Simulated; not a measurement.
# NaSi26C26 at 3 levels of theory: results, times and hardware

The system is a supercell of composition NaSi26C26 with a charge of +2 per cell. A run at the HSE06 level (53 atoms, 1×1×1 shifted k mesh) took 2.3 min, on 8 threads of an Arm Neoverse V1, building on an earlier run. Every run below took under five minutes.

Cell: 53 atoms, edges of 9.291 Å, angles of 60°, 10.70 Å³ per atom. Single points with forces, computed with an electronic-structure code. Settings: spin-polarised; total moment held. Each run used 8 threads of an Arm Neoverse V1.

| Method | Basis | k mesh | Gap (eV) | Largest force (eV/Å) | Net moment (μB) | Wall time | Notes |
| --- | --- | --- | --- | --- | --- | --- | --- |
| PBE | PAW (an earlier set), 420 eV | 2×2×2 shifted | 0.09 | 0.027 | 1.00 | 16 s | started from an earlier run; also populations, field gradients and analysis of states |
| r²SCAN | PAW (an earlier set), 500 eV | 2×2×2 shifted | 0.67 | 0.444 | 1.00 | 69 s |  |
| HSE06 | PAW (an earlier set), 420 eV | 1×1×1 shifted | – | 0.488 | – | 2.3 min | started from an earlier run; also populations, field gradients and analysis of states |

No ratio to PBE is drawn for r²SCAN or HSE06, since the runs differ in settings. At one k point in this cell, the results of HSE06 may be off.

The HSE06 run was launched with `dft run input.yaml --threads 8 --pin off --max-ram 18841MiB --backend cpu --events-out ev --progress --plain --runs-dir out`.

Times are wall-clock times, each measured once on a shared host, where other jobs can slow it. The times of the program are those of a development build of December 2026. With spin, its times can include a search for a lower state. Gaps lie between the cell's highest filled and lowest empty level on the k mesh. The 1×1×1 mesh is coarse, and a denser one would cost more. Results belong to these settings; their convergence is not shown here.
